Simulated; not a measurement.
How long does CCSD(T) take for CH2LiSe?

CH2LiSe has 5 atoms, and is taken here as neutral and with spin multiplicity 2. A run at the CCSD(T)/def2-TZVPP level (126 basis functions) finished in 53 s, on 2 threads of an Arm Neoverse V2. Every run below took under a minute.

Neighbour distances: C–Se 1.86 Å, Li–Se 2.30 Å, Li–C 2.15 Å, C–H 1.09 Å. Single points, computed with an electronic-structure code. Settings: def2-TZVPP (126 functions); unrestricted. Each run used 2 threads of an Arm Neoverse V2.

Method     Energy (hartree)  Correlation energy (hartree)  Wall time  Notes
PBE-D4     −2447.94958       –                             2.8 s
r²SCAN-D4  −2448.34673       –                             7.5 s
B3LYP-D4   −2448.43564       –                             3.3 s
PBE0-D4    −2448.03486       –                             2.6 s
ωB97M-V    −2448.21785       –                             13 s
CCSD(T)    −2446.84274       −0.50798                      53 s       10 frozen orbitals

No ratio to PBE-D4 is drawn for the higher levels, because of different settings or searches for a lower state.

The CCSD(T) run was launched with:
    dft run in.yaml --threads 2 --pin off --events-out ev --progress --plain --max-ram 4352MiB

Each time is the wall time of a single run on a host shared with other jobs, which makes it rough. The times of the program are those of a development build of December 2026. Unless noted, its times include a search for a lower state from other starts. Results belong to these settings; their convergence is not shown here.
